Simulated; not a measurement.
# What PBE and PBE0 cost for C4H15GeN3

C4H15GeN3 has 23 atoms, and is taken here with a charge of −1 and with spin multiplicity 2. A run at the PBE0-D4/def2-SVP level (205 basis functions) took 33 s, on 4 threads of an Intel Xeon at 2.5 GHz. Every run below took under a minute.

Neighbour distances include: Ge–N 1.84 to 1.86 Å, Ge–C 1.96 Å, C–N 1.45 Å, N–H 1.02 to 1.03 Å. Single points, run with an electronic-structure code. Settings: def2-SVP (205 functions); unrestricted; no search from other starts. Each one ran with 4 threads of an Intel Xeon at 2.5 GHz.
- PBE-D4 (started from an earlier run): 18 s; energy −2401.42495 hartree
- BHLYP-D4 (started from an earlier run): 33 s; energy −2401.92392 hartree
- PBE0-D4: 33 s; energy −2401.51334 hartree

No ratio to PBE-D4 is drawn for BHLYP-D4 or PBE0-D4, because of different settings or a start from an earlier run. The highest filled level lies above zero in at least one run, where the extra charge is then held only by the finite basis.

The PBE0-D4 run was launched with `dft run in.yaml --threads 4 --pin off --events-out ev --progress --plain --max-ram 4787MiB`.

Times are wall-clock times, each measured once on a host shared with other jobs, which makes it rough. The times of the program are those of a development build of December 2026. The results hold for the settings shown, and need not be converged.
